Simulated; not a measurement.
How long does CCSDT(Q) take for GaPHS?

GaPHS has 4 atoms, and is taken here as neutral and with spin multiplicity 6, which need not be its ground state. A run at the CCSDT(Q)/cc-pVDZ level (68 basis functions) finished in 96 s, on 1 thread of an Arm Neoverse V2. Every run below took under five minutes.

Neighbour distances: Ga–P 2.31 Å, P–S 1.94 Å, P–H 1.41 Å. Single points, run with an electronic-structure code. Each run used 1 thread of an Arm Neoverse V2.

Method    Basis                   Energy (hartree)  Correlation energy (hartree)  Dipole (D)  Wall time  Notes
PBE       cc-pVDZ (68 functions)  −2664.11483       –                             –           15 s       unrestricted
B97M-V    cc-pVDZ (68 functions)  −2664.16214       –                             –           61 s       unrestricted
r²SCAN    cc-pVDZ (68 functions)  −2664.67894       –                             3.78        36 s       unrestricted; also forces
HF        cc-pVDZ (68 functions)  −2661.90564       –                             –           4.4 s      unrestricted
B3LYP     cc-pVDZ (68 functions)  −2664.80929       –                             –           11 s       unrestricted
PBE0      cc-pVDZ (68 functions)  −2664.21963       –                             3.82        7.0 s      unrestricted; also forces
ωB97X-V   cc-pVDZ (68 functions)  −2664.41967       –                             –           24 s       unrestricted
B2PLYP    cc-pVDZ (68 functions)  −2664.04082       –                             –           9.0 s      24 frozen orbitals; unrestricted
MP2       STO-3G (37 functions)   −2631.62524       −0.03800                      –           8.5 s      24 frozen orbitals; restricted open-shell
RPA@PBE   cc-pVDZ (68 functions)  −2662.30674       −0.45143                      –           25 s       24 frozen orbitals; unrestricted
CCSD(T)   cc-pVDZ (68 functions)  −2662.18365       −0.27801                      –           30 s       24 frozen orbitals; unrestricted; also forces
CCSDT(Q)  cc-pVDZ (68 functions)  −2662.18588       −0.28023                      –           96 s       24 frozen orbitals; unrestricted

No ratio to PBE/cc-pVDZ is drawn for the higher levels, because of different settings or searches for a lower state. CCSDT(Q)/cc-pVDZ lies 2.23 millihartree below CCSD(T)/cc-pVDZ.

The CCSDT(Q)/cc-pVDZ run was launched with:
    dft run in.yaml --threads 1 --pin off --events-out ev --progress --plain --max-ram 2393MiB

Times are wall-clock times, each measured once on a host shared with other jobs, which makes it rough. The times of the program are those of a development build of December 2026. Unless noted, its times include a search for a lower state from other starts. The results hold for the settings shown, and need not be converged.
